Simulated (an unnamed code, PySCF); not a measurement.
# The cost of calculations on C7H10

C7H10 (SMILES CC#CC1CCC1) has 17 atoms, and is taken here as neutral and with spin multiplicity 1. A TDDFT calculation at the PBE0/def2-SVPD level (220 basis functions) finished in 43 s in PySCF, on 1 thread of an Arm Neoverse V1.

Neighbour distances: C–C 1.20 to 1.55 Å, C–H 1.09 Å. TDDFT calculations with polarisability, computed with PySCF 2.14.0 (with in-house routines). Settings: def2-SVPD (220 functions); density fitting. Hardware for each run: 1 thread of an Arm Neoverse V1.
- OLYP (6 singlets and 5 triplets; Tamm–Dancoff): 40 s; lowest singlet excitation 5.54 eV, HOMO–LUMO gap 5.48 eV
- PBE0 (6 singlets and 2 triplets; also fields on a grid): 43 s; lowest singlet excitation 6.46 eV, HOMO–LUMO gap 7.76 eV

No ratio is drawn from the two times, since the runs differ in settings.

Neighbour distances: C–C 1.20 to 1.55 Å, C–H 1.09 Å. Single point, computed with the unnamed code. Settings: def2-SVP (148 functions); no search from other starts. r²SCAN-D4 result: energy −272.30197 hartree.

The r²SCAN-D4/def2-SVP run was launched with `dft run input.yaml --threads 4 --pin off --max-ram 7830MiB --events-out events.jsonl --progress --plain --runs-dir runs`.

Each time is the wall time of a single run on a host shared with other jobs, which makes it rough. The unnamed code was a development build of December 2026. Results belong to these settings; their convergence is not shown here.
